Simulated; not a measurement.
# How long does CCSD(T) take for C3H11NSn?

C3H11NSn (SMILES CC[CH2][SnH-][NH3+]) has 16 atoms, and is taken here as neutral and with spin multiplicity 1. A run at the CCSD(T)/def2-SVP level (137 basis functions) took 58 s, on 2 threads of an Arm Neoverse V1. Every run below took under a minute.

Neighbour distances include: Sn–N 2.45 Å, Sn–C 2.26 Å, C–C 1.53 Å, Sn–H 1.80 Å. Single points, computed with an electronic-structure code. Settings: core potential. Each one ran with 2 threads of an Arm Neoverse V1.

| Method | Basis | Energy (hartree) | Correlation energy (hartree) | HOMO–LUMO gap (eV) | Dipole (D) | Wall time | Notes |
| --- | --- | --- | --- | --- | --- | --- | --- |
| PBE0 | def2-SVPD (200 functions) | −389.65666 | – | 4.52 | 4.17 | 11 s | also forces |
| MP2 | def2-TZVPP (328 functions) | −388.95779 | −1.09221 | – | – | 17 s | 8 frozen orbitals |
| CCSD(T) | def2-SVP (137 functions) | −388.49102 | −0.82685 | – | – | 58 s | 8 frozen orbitals |

No ratio to PBE0/def2-SVPD is drawn for MP2/def2-TZVPP or CCSD(T)/def2-SVP, since the runs differ in settings.

Another geometry was used too. Neighbour distances include: Sn–N 2.45 Å, Sn–C 2.28 Å, C–C 1.52 to 1.53 Å, Sn–H 1.80 Å. Single point, run with an electronic-structure code. Settings: def2-SVP (137 functions); no search from other starts; core potential. r²SCAN-D4 took 3.6 s on 2 threads of an Arm Neoverse V1. Result: energy −389.81932 hartree.

The CCSD(T)/def2-SVP run was launched with `dft run input.yaml --threads 2 --pin off --max-ram 4350MiB --events-out events.jsonl --progress --plain --runs-dir runs`.

Times are wall-clock times, each measured once on a shared host, where other jobs can slow it. The times of the program are those of a development build of December 2026. Unless noted, its times include a search for a lower state from other starts. Results belong to these settings; their convergence is not shown here.
